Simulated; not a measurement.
# What PBE and B3LYP cost for CH4BClN2O

CH4BClN2O (SMILES NC(=O)NBCl) has 10 atoms, and is taken here as neutral and with spin multiplicity 1. A geometry optimisation at the B3LYP/def2-SVP level (108 basis functions) finished in 28 s, on 2 threads of an Arm Neoverse V2. Every run below took under a minute.

Neighbour distances at the start include: B–Cl 1.86 Å, C–O 1.24 Å, C–N 1.37 to 1.47 Å, B–N 1.52 Å. Geometry optimisations, run with an electronic-structure code.
- PBE (def2-SVP, 108 functions): 50 s on 2 threads of an Arm Neoverse N1; energy −709.59137 hartree, dipole 4.62 D
- HF (STO-3G, 38 functions; no search from other starts): 52 s on 1 thread of an Intel Xeon Platinum 8259CL (Cascade Lake); energy −700.09342 hartree, dipole 3.66 D
- B3LYP (def2-SVP, 108 functions): 28 s on 2 threads of an Arm Neoverse V2; energy −710.08911 hartree, dipole 4.60 D

No ratio to PBE/def2-SVP is drawn for B3LYP/def2-SVP, since the runs differ in hardware and settings.

The B3LYP/def2-SVP run was launched with `dft run input.yaml --threads 2 --pin off --max-ram 3072MiB --backend cpu --events-out ev --progress --plain --runs-dir out`.

Each time is the wall time of a single run on a shared host, where other jobs can slow it. The program was a development build of December 2026, and later builds may differ in speed. Unless noted, its times include a search for a lower state from other starts. Results belong to these settings; their convergence is not shown here.
